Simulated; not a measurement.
# Timings for Ga3BiAs2: PBE, HSE06 and more

The system is a crystal of composition Ga3BiAs2. A run at the HSE06 level (6 atoms, 4×4×4 k mesh) took 71 s, on 4 threads of an Arm Neoverse V2. Every run below took under five minutes.

Cell: 6 atoms, space group I-4m2, edges of 9.343 Å, angles of 154.3°, 154.3° and 36.7°, 25.60 Å³ per atom. Single points with forces and stress, computed with an electronic-structure code. Settings: no spin polarisation.

| Method | Basis | k mesh | Gap (eV) | Pressure (GPa) | Largest force (eV/Å) | Wall time | Hardware | Notes |
| --- | --- | --- | --- | --- | --- | --- | --- | --- |
| PBE | PAW, 420 eV | 8×8×8 | none | 2.4 | 0.032 | 27 s | 2 threads, Arm Neoverse V2 | also bands on a path |
| r²SCAN | PAW, 500 eV | 8×8×8 | none | 0.0 | 0.002 | 46 s | 2 threads, Arm Neoverse V2 | also bands on a path |
| HSE06 | PAW, 420 eV | 4×4×4 | none | 0.5 | 0.028 | 71 s | 4 threads, Arm Neoverse V2 |  |

No ratio to PBE is drawn for r²SCAN or HSE06, since the runs differ in hardware or settings.

The HSE06 run was launched with `dft run input.yaml --threads 4 --pin off --max-ram 4608MiB --backend cpu --events-out ev --progress --plain --runs-dir out`.

Each time is the wall time of a single run on a shared host, where other jobs can slow it. The program was a development build of December 2026, and later builds may differ in speed. The 4×4×4 mesh is coarse, and a denser one would cost more. The results hold for the settings shown, and need not be converged.
